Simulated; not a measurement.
# The cost of calculations on CH4FSiSn

CH4FSiSn has 8 atoms, and is taken here as neutral and with spin multiplicity 2. A run at the r²SCAN-D4/def2-SVP level (92 basis functions) took 2.4 s, on 2 threads of an Intel Xeon 6975P-C (Granite Rapids). Every run below took under ten seconds.

Neighbour distances: Sn–F 2.09 Å, Si–C 1.77 Å, Si–H 1.49 to 1.55 Å, C–H 1.09 Å. No bond of normal length joins CH3Si, SnF and H, which come within 2.18 Å. Single points, computed with an electronic-structure code. Settings: unrestricted. Each run used 2 threads of an Intel Xeon 6975P-C (Granite Rapids).
- r²SCAN-D4 (def2-SVP, 92 functions; no search from other starts; core potential): 2.4 s; energy −643.75140 hartree
- HF (STO-3G, 50 functions): 3.3 s; energy −6386.34378 hartree

No ratio is drawn from the two times, since the runs differ in settings. ⟨S²⟩ of the unrestricted determinant reaches 1.75, against 0.75 for a pure spin state.

The r²SCAN-D4/def2-SVP run was launched with `dft run input.yaml --threads 2 --pin off --max-ram 4350MiB --events-out events.jsonl --progress --plain --runs-dir runs`.

Times are wall-clock times, each measured once on a host shared with other jobs, which makes it rough. The times of the program are those of a development build of December 2026. Unless noted, its times include a search for a lower state from other starts. Results belong to these settings; their convergence is not shown here.
